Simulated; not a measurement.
# The cost of calculations on Sn2F3

Sn2F3 has 5 atoms, and is taken here as neutral and with spin multiplicity 2. A run at the CCSD(T)/def2-SVP level (94 basis functions) took 29 s, on 4 threads of an Arm Neoverse V2, building on an earlier run.

Neighbour distances: Sn–Sn 3.09 Å, Sn–F 1.96 to 2.16 Å. Single points, computed with an electronic-structure code. Settings: unrestricted; no search from other starts; core potential; started from an earlier run. Each one ran with 4 threads of an Arm Neoverse V2.

| Method | Basis | Energy (hartree) | Correlation energy (hartree) | Dipole (D) | Wall time | Notes |
| --- | --- | --- | --- | --- | --- | --- |
| PBE-D4 | def2-TZVP (193 functions) | −728.15340 | – | 1.38 | 3.3 s | also forces |
| r²SCAN-D4 | def2-TZVP (193 functions) | −728.46668 | – | – | 7.5 s |  |
| LC-ωPBE | def2-TZVP (193 functions) | −728.30481 | – | – | 4.2 s |  |
| PBE0-D4 | def2-TZVP (193 functions) | −728.14763 | – | – | 4.7 s |  |
| ωB97M-V | def2-TZVP (193 functions) | −728.25639 | – | – | 15 s |  |
| MP2 | def2-TZVP (193 functions) | −726.65161 | −1.35674 | – | 5.5 s | 11 frozen orbitals |
| CCSD(T) | def2-SVP (94 functions) | −725.65904 | −0.77049 | – | 29 s | 11 frozen orbitals |

No ratio to PBE-D4/def2-TZVP is drawn for the higher levels, since the runs differ in settings.

The CCSD(T)/def2-SVP run was launched with `dft run in.yaml --threads 4 --pin off --events-out ev --progress --plain --max-ram 4787MiB`.

Each time is the wall time of a single run on a shared host, where other jobs can slow it. The program was a development build of December 2026, and later builds may differ in speed. Results belong to these settings; their convergence is not shown here.
